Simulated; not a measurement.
# How long does B3LYP take for C3H9Ga?

C3H9Ga has 13 atoms, and is taken here as neutral and with spin multiplicity 1. A geometry optimisation at the B3LYP/def2-TZVP level (195 basis functions) needed 4.3 min, on 8 threads of an Intel Xeon at 2.5 GHz (Skylake/Cascade Lake).

Neighbour distances at the start: Ga–C 1.98 Å, C–C 1.54 Å, C–H 1.09 Å. No bond of normal length joins CH3Ga and C2H6, which come within 3.08 Å. Geometry optimisations, computed with an electronic-structure code. Settings: no search from other starts.

| Method | Basis | Energy (hartree) | Dipole (D) | Wall time | Hardware |
| --- | --- | --- | --- | --- | --- |
| B3LYP | def2-TZVP (195 functions) | −2044.68140 | 0.20 | 4.3 min | 8 threads, Intel Xeon at 2.5 GHz (Skylake/Cascade Lake) |
| PBE0 | def2-SVP (119 functions) | −2043.82646 | 0.65 | 50 s | 8 threads, Intel Xeon Platinum 8488C (Sapphire Rapids) |

No cost ratio is given, since the runs differ in hardware and settings.

The B3LYP/def2-TZVP run was launched with `dft run input.yaml --threads 8 --pin off --max-ram 16384MiB --backend cpu --events-out ev --progress --plain --runs-dir out`.

Times are wall-clock times, each measured once on a shared host, where other jobs can slow it. The program was a development build of December 2026, and later builds may differ in speed. The results hold for the settings shown, and need not be converged.
